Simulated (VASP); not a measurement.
# Timings for Ta2C: PBE and r²SCAN

The system is a slab of composition Ta2C. A run at the r²SCAN level (3 atoms, 15×15×1 k mesh) needed 13 min in VASP, with 1 MPI rank on an Intel Xeon.

Cell: 3 atoms, edges of 3.067, 3.067 and 30.000 Å, angles of 90°, 90° and 120°. Single points with forces and stress, run with VASP 6.6.1. Settings: no spin polarisation.
- PBE-D3(BJ) (plane waves to 520 eV with PAW (C, Ta_pv); 18×18×1 shifted mesh; symmetry off): 21 min with 1 MPI rank on an Intel Xeon (Emerald Rapids); no gap, largest force 0.052 eV/Å
- r²SCAN (plane waves to 580 eV with PAW (C, Ta_pv); 15×15×1 mesh): 13 min with 1 MPI rank on an Intel Xeon; no gap, largest force 0.018 eV/Å

No ratio is drawn from the two times, since the runs differ in hardware and settings. The time of r²SCAN includes a first step with PBE, which took 3.0 min.

Each step of the r²SCAN run was launched with `mpirun -np 1 vasp_std > vasp.out`.

Times are wall-clock times, each measured once on a host shared with other jobs, which makes it rough. Results belong to these settings; their convergence is not shown here.
